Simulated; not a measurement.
# Timings for BSi63: PBE, HSE06 and more

The system is a supercell of composition BSi63 with a charge of −1 per cell. A run at the HSE06 level (64 atoms, 1×1×1 shifted k mesh) took 2.8 min, on 7 threads of an Arm Neoverse V2. Every run below took under five minutes.

Cell: 64 atoms, edges of 10.866 Å, angles of 90°, 20.04 Å³ per atom. Single points with forces, populations and analysis of states, run with an electronic-structure code. Settings: no spin polarisation.

| Method | Basis | k mesh | Gap (eV) | Largest force (eV/Å) | Wall time | Hardware | Notes |
| --- | --- | --- | --- | --- | --- | --- | --- |
| PBE | PAW, 420 eV | 1×1×1 shifted | 1.15 | 0.037 | 5.9 s | 1 × NVIDIA H100 + 2 threads, AMD EPYC 7R13 (Zen 3) | symmetry off |
| PBEsol | PAW, 420 eV | 1×1×1 | 0.49 | 0.183 | 6.4 s | 1 × NVIDIA H100 + 2 threads, AMD EPYC 7R13 (Zen 3) |  |
| r²SCAN | PAW, 500 eV | 1×1×1 shifted | 1.37 | 0.129 | 9.7 s | 1 × NVIDIA H100 + 2 threads, AMD EPYC 7R13 (Zen 3) | symmetry off |
| HSE06 | PAW, 420 eV | 1×1×1 shifted | 1.78 | 0.104 | 2.8 min | 7 threads, Arm Neoverse V2 | symmetry off |
| HSE06 | PAW, 420 eV | 1×1×1 | 1.22 | 0.203 | 32 s | 1 × NVIDIA H100 + 2 threads, AMD EPYC 7R13 (Zen 3) |  |

No ratio to PBE is drawn for r²SCAN, HSE06 (CPU) or HSE06 (GPU), since the runs differ in hardware or settings. From PBE to HSE06 (CPU) the gap goes from 1.15 to 1.78 eV.

Another structure of this composition, at the start: 64 atoms, edges of 10.862 Å, angles of 90°, 20.02 Å³ per atom. Relaxations of the atoms, run with an electronic-structure code. Settings: a 2×2×2 shifted k mesh; no spin polarisation. Hardware for each run: 2 threads of an Intel Xeon at 2.3 GHz.

| Method | Basis | Gap (eV) | Wall time |
| --- | --- | --- | --- |
| PBE | PAW, 420 eV | 1.14 | 2.2 min |
| r²SCAN | PAW, 500 eV | 1.36 | 2.1 min |

No ratio is drawn from the two times, since the runs differ in settings.

Starting cell: 64 atoms, edges of 10.866 Å, angles of 90°, 20.04 Å³ per atom. Its atoms' positions may differ from those above. Relaxation of the atoms, run with an electronic-structure code. Further output: populations and analysis of states. Settings: plane waves to 420 eV with PAW; a 1×1×1 shifted k mesh; no spin polarisation; symmetry off. HSE06 took 16 s on one NVIDIA GB300 GPU and 32 threads of an Arm Neoverse V2. Result: gap 1.78 eV.

The HSE06 (relaxation) run was launched with `dft run in.yaml --threads 32 --pin off --max-ram 171000MiB --runs-dir r --events-out ev --progress --plain --backend cuda --devices 0,`.

Each time is the wall time of a single run on a shared host, where other jobs can slow it. Other jobs may have used the GPU too. The times of the program are those of a development build of December 2026. Gaps lie between the cell's highest filled and lowest empty level on the k mesh. Results belong to these settings; their convergence is not shown here.
